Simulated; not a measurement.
# How long does CCSD(T) take for ZrHOBr3?

ZrHOBr3 (SMILES [OH][Zr]([Br])([Br])[Br]) has 6 atoms, and is taken here as neutral and with spin multiplicity 1. A run at the CCSD(T)/def2-SVP level (146 basis functions) needed 56 s, on 4 threads of an Arm Neoverse V2. Every run below took under a minute.

Neighbour distances: Zr–Br 2.49 Å, Zr–O 1.87 Å, O–H 0.95 Å. Single points, run with an electronic-structure code. Settings: core potential. Each run used 4 threads of an Arm Neoverse V2.

| Method | Basis | Energy (hartree) | Correlation energy (hartree) | HOMO–LUMO gap (eV) | Dipole (D) | Wall time | Notes |
| --- | --- | --- | --- | --- | --- | --- | --- |
| LDA | def2-TZVPP (245 functions) | −7834.38822 | – | 4.33 | – | 2.2 s |  |
| BLYP-D4 | def2-TZVPP (245 functions) | −7845.75387 | – | 4.33 | – | 4.7 s |  |
| B97M-V | def2-TZVPP (245 functions) | −7844.30399 | – | 4.94 | – | 21 s |  |
| r²SCAN-D4 | def2-TZVPP (245 functions) | −7845.65304 | – | 4.83 | 2.90 | 11 s | also forces |
| CAM-B3LYP-D4 | def2-TZVPP (245 functions) | −7846.01982 | – | 8.65 | – | 9.0 s |  |
| HSE06-D4 | def2-TZVPP (245 functions) | −7844.73130 | – | 5.58 | – | 8.5 s |  |
| PBE0-D4 | def2-TZVPP (245 functions) | −7844.72222 | – | 6.35 | – | 7.5 s |  |
| B2PLYP | def2-TZVPP (245 functions) | −7844.42468 | – | – | – | 13 s | 28 frozen orbitals |
| MP2 | def2-TZVPP (245 functions) | −7841.00168 | −1.41006 | – | – | 7.0 s | 28 frozen orbitals |
| RPA@PBE | def2-TZVPP (245 functions) | −7841.57833 | −2.07689 | – | – | 10 s | 28 frozen orbitals |
| CCSD(T) | def2-SVP (146 functions) | −7839.69042 | −1.15395 | – | – | 56 s | 28 frozen orbitals |

With matching settings and hardware, B2PLYP/def2-TZVPP took about 6.0 times as long as LDA/def2-TZVPP, MP2/def2-TZVPP about 3.2 times and RPA@PBE/def2-TZVPP about 4.6 times. No ratio to LDA/def2-TZVPP is drawn for r²SCAN-D4/def2-TZVPP or CCSD(T)/def2-SVP, since the runs differ in settings.

The CCSD(T)/def2-SVP run was launched with `dft run in.yaml --threads 4 --pin off --events-out ev --progress --plain --max-ram 11315MiB`.

Times are wall-clock times, each measured once on a host shared with other jobs, which makes it rough. The program was a development build of December 2026, and later builds may differ in speed. Unless noted, its times include a search for a lower state from other starts. The results hold for the settings shown, and need not be converged.
